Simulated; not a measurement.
How long does CCSD(T) take for CHGeS?

CHGeS (SMILES S[C]#[Ge]) has 4 atoms, and is taken here as neutral and with spin multiplicity 2. A run at the CCSD(T)/def2-SVP level (69 basis functions) finished in 12 s, on 1 thread of an Arm Neoverse V1. Every run below took under a minute.

Neighbour distances: Ge–C 1.78 Å, C–S 1.65 Å, S–H 1.38 Å. Single points, run with an electronic-structure code. Settings: unrestricted. Each one ran with 1 thread of an Arm Neoverse V1.

Method   Basis                       Energy (hartree)  Correlation energy (hartree)  Wall time  Notes
MP2      def2-TZVPP (135 functions)  −2511.79603       −0.51743                      40 s       15 frozen orbitals
CCSD(T)  def2-SVP (69 functions)     −2511.32269       −0.49361                      12 s       15 frozen orbitals

No cost ratio is given, since the runs differ in settings. ⟨S²⟩ of the unrestricted determinant reaches 1.18, against 0.75 for a pure spin state. The T1 diagnostic reaches 0.058, so coupled cluster is less dependable here than usual.

Another geometry was used too. Neighbour distances: Ge–C 1.77 Å, C–S 1.67 Å, S–H 1.36 Å. Single point, computed with an electronic-structure code. Settings: def2-SVP (69 functions); unrestricted; no search from other starts. r²SCAN-D4 took 2.9 s on 1 thread of an Arm Neoverse V1. Result: energy −2513.33698 hartree.

The CCSD(T)/def2-SVP run was launched with:
    dft run input.yaml --threads 1 --pin off --max-ram 2610MiB --events-out events.jsonl --progress --plain --runs-dir runs

Each time is the wall time of a single run on a shared host, where other jobs can slow it. The times of the program are those of a development build of December 2026. Unless noted, its times include a search for a lower state from other starts. Results belong to these settings; their convergence is not shown here.
